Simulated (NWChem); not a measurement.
# What HF and PBE0 cost for CH5ClFNSi

CH5ClFNSi (SMILES C[Si](N)(F)Cl) has 10 atoms, and is taken here as neutral and with spin multiplicity 1. A run at the PBE0/def2-SVP level (103 basis functions) took 43 s in NWChem, on 1 thread of an Intel Xeon Platinum 8259CL (Cascade Lake).

Neighbour distances include: Si–Cl 2.05 Å, Si–F 1.60 Å, Si–N 1.69 Å, Si–C 1.84 Å. Single points with forces, computed with NWChem 7.3.0. Settings: def2-SVP (103 functions). Hardware for each run: 1 thread of an Intel Xeon Platinum 8259CL (Cascade Lake).

| Method | Energy (hartree) | HOMO–LUMO gap (eV) | Dipole (D) | Wall time |
| --- | --- | --- | --- | --- |
| HF | −942.88340 | – | – | 32 s |
| PBE0 | −944.70210 | 9.27 | 2.68 | 43 s |

No ratio is drawn from the two times, since the runs differ in settings.

The PBE0 run was launched with `nwchem input.nw > input.out`.

Times are wall-clock times, each measured once on a shared host, where other jobs can slow it. Results belong to these settings; their convergence is not shown here.
